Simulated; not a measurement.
# What PBE and CCSD(T) cost for SiHOCl2

SiHOCl2 has 5 atoms, and is taken here with a charge of +1 and with spin multiplicity 1. A run at the CCSD(T)/def2-TZVPP level (171 basis functions) needed 25 s, on 2 threads of an Arm Neoverse V2.

Neighbour distances: Si–Cl 1.95 to 2.24 Å, Si–O 1.50 Å, Cl–H 1.31 Å. Single points, run with an electronic-structure code. Settings: def2-TZVPP (171 functions). Each one ran with 2 threads of an Arm Neoverse V2.

| Method | Energy (hartree) | Correlation energy (hartree) | HOMO–LUMO gap (eV) | Wall time | Notes |
| --- | --- | --- | --- | --- | --- |
| PBE-D4 | −1284.93467 | – | – | 1.3 s |  |
| r²SCAN-D4 | −1285.40347 | – | – | 3.2 s |  |
| B3LYP-D4 | −1285.57374 | – | – | 2.0 s |  |
| PBE0-D4 | −1285.01972 | – | 6.52 | 2.0 s |  |
| ωB97M-V | −1285.44079 | – | – | 7.0 s |  |
| CCSD(T) | −1283.97376 | −0.79068 | – | 25 s | 16 frozen orbitals |

At the same numerical settings on the same kind of machine, r²SCAN-D4 took about 2.4 times as long as PBE-D4, ωB97M-V about 5.4 times and CCSD(T) about 19 times.

The CCSD(T) run was launched with `dft run in.yaml --threads 2 --pin off --events-out ev --progress --plain --max-ram 4352MiB`.

Each time is the wall time of a single run on a shared host, where other jobs can slow it. The times of the program are those of a development build of December 2026. Unless noted, its times include a search for a lower state from other starts. Results belong to these settings; their convergence is not shown here.
